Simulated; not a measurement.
# Timings for PbO4: PBE, CCSD(T) and more

PbO4 has 5 atoms, and is taken here as neutral and with spin multiplicity 3, which need not be its ground state. A run at the CCSD(T)/def2-TZVPP level (174 basis functions) finished in 10 min, on 4 threads of an Arm Neoverse V2, building on an earlier run.

Neighbour distances: Pb–O 2.26 Å, O–O 1.28 Å. Single points, run with an electronic-structure code. Settings: unrestricted; no search from other starts; core potential; started from an earlier run. Each run used 4 threads of an Arm Neoverse V2.

| Method | Basis | Energy (hartree) | Correlation energy (hartree) | Wall time | Notes |
| --- | --- | --- | --- | --- | --- |
| PBE-D4 | def2-TZVP (174 functions) | −493.44819 | – | 2.2 s |  |
| r²SCAN-D4 | def2-TZVP (174 functions) | −493.63922 | – | 5.5 s |  |
| LC-ωPBE | def2-TZVP (174 functions) | −493.48664 | – | 6.5 s |  |
| PBE0-D4 | def2-TZVP (174 functions) | −493.35398 | – | 7.0 s |  |
| ωB97M-V | def2-TZVP (174 functions) | −493.50023 | – | 26 s |  |
| MP2 | def2-TZVP (174 functions) | −492.40543 | −1.25325 | 3.9 s | 8 frozen orbitals |
| CCSD(T) | def2-TZVPP (174 functions) | −492.46705 | −1.31488 | 10 min | 8 frozen orbitals |

No ratio to PBE-D4/def2-TZVP is drawn for the higher levels, because of different settings or a start from an earlier run. ⟨S²⟩ of the unrestricted determinant reaches 2.89, against 2.00 for a pure spin state. The T1 diagnostic reaches 0.059, so coupled cluster is less dependable here than usual.

The CCSD(T)/def2-TZVPP run was launched with `dft run in.yaml --threads 4 --pin off --events-out ev --progress --plain --max-ram 4787MiB`.

Each time is the wall time of a single run on a host shared with other jobs, which makes it rough. The times of the program are those of a development build of December 2026. Results belong to these settings; their convergence is not shown here.
